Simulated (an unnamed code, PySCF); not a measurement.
# CrNCl3: BP86 and r²SCAN50

CrNCl3 has 5 atoms, and is taken here with a charge of −1 and with spin multiplicity 2. A run at the r²SCAN50/STO-3G level (50 basis functions) took 2.8 s in the unnamed code, on 4 threads of an AMD EPYC 9B45 (Zen 5).

Neighbour distances: Cr–Cl 2.13 Å, Cr–N 1.51 Å. Single point, run with PySCF 2.14.0 (with in-house routines). Settings: ma-def2-SVP (119 functions); unrestricted; density fitting; BP86-D3(BJ). Result: energy −2479.78854 hartree.

Another geometry was used too. Neighbour distances: Cr–Cl 1.70 to 2.26 Å, Cr–N 1.26 Å. The geometry need not be a minimum. Single point, computed with the unnamed code. Settings: STO-3G (50 functions); unrestricted; no search from other starts; density fitting. r²SCAN50 took 2.8 s on 4 threads of an AMD EPYC 9B45 (Zen 5). Result: energy −2453.09450 hartree.

The r²SCAN50/STO-3G run was launched with `dft run in.yaml --threads 4 --pin off --events-out ev --progress --plain --max-ram 3916MiB`.

Times are wall-clock times, each measured once on a shared host, where other jobs can slow it. The unnamed code was a development build of December 2026, and later builds may differ in speed. Results belong to these settings; their convergence is not shown here.
